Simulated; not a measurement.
# How long does CCSD(T) take for MgBNH4?

MgBNH4 has 7 atoms, and is taken here as neutral and with spin multiplicity 1. A run at the CCSD(T)/def2-TZVPP level (150 basis functions) needed 21 s, on 2 threads of an Arm Neoverse V2. Every run below took under a minute.

Neighbour distances include: Mg–B 2.21 Å, B–N 1.25 Å, Mg–H 1.70 Å, N–H 0.99 Å. No bond of normal length joins MgBNH2 and H2, which come within 2.98 Å. Single points, run with an electronic-structure code. Settings: def2-TZVPP (150 functions). Each run used 2 threads of an Arm Neoverse V2.
- PBE-D4: 1.1 s; energy −281.83396 hartree
- r²SCAN-D4: 2.4 s; energy −281.99216 hartree
- B3LYP-D4: 1.6 s; energy −282.11391 hartree
- PBE0-D4: 1.4 s; energy −281.85905 hartree, HOMO–LUMO gap 6.54 eV
- ωB97M-V: 5.5 s; energy −282.01780 hartree
- CCSD(T) (3 frozen orbitals): 21 s; energy −281.63757 hartree, correlation energy −0.58015 hartree

At the same numerical settings on the same kind of machine, r²SCAN-D4 took about 2.0 times as long as PBE-D4, ωB97M-V about 4.8 times and CCSD(T) about 18 times.

The CCSD(T) run was launched with `dft run in.yaml --threads 2 --pin off --events-out ev --progress --plain --max-ram 4352MiB`.

Each time is the wall time of a single run on a shared host, where other jobs can slow it. The program was a development build of December 2026, and later builds may differ in speed. Unless noted, its times include a search for a lower state from other starts. Results belong to these settings; their convergence is not shown here.
